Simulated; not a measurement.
Timings for Ti5CuSb3: PBE and r²SCAN

The system is a crystal of composition Ti5CuSb3. A run at the r²SCAN level (18 atoms, 5×5×6 k mesh) finished in 2.0 min, on 2 threads of an Arm Neoverse V1. Every run below took under five minutes.

Cell: 18 atoms, space group P6_3/mcm, edges of 8.153, 8.153 and 5.478 Å, angles of 90°, 90° and 120°, 17.52 Å³ per atom. Single points with forces and stress, run with an electronic-structure code. Settings: no spin polarisation.

Method  Basis        k mesh  Gap (eV)  Pressure (GPa)  Largest force (eV/Å)  Wall time  Hardware                    Notes
PBE     PAW, 420 eV  3×3×4   none      1.6             0.169                 31 s       1 thread, Arm Neoverse V1
r²SCAN  PAW, 500 eV  5×5×6   none      −0.3            0.013                 2.0 min    2 threads, Arm Neoverse V1  also populations and field gradients

No cost ratio is given, since the runs differ in hardware and settings.

The r²SCAN run was launched with:
    dft run input.yaml --threads 2 --pin off --max-ram 5120MiB --backend cpu --events-out ev --progress --plain --runs-dir out

Times are wall-clock times, each measured once on a shared host, where other jobs can slow it. The program was a development build of December 2026, and later builds may differ in speed. The results hold for the settings shown, and need not be converged.
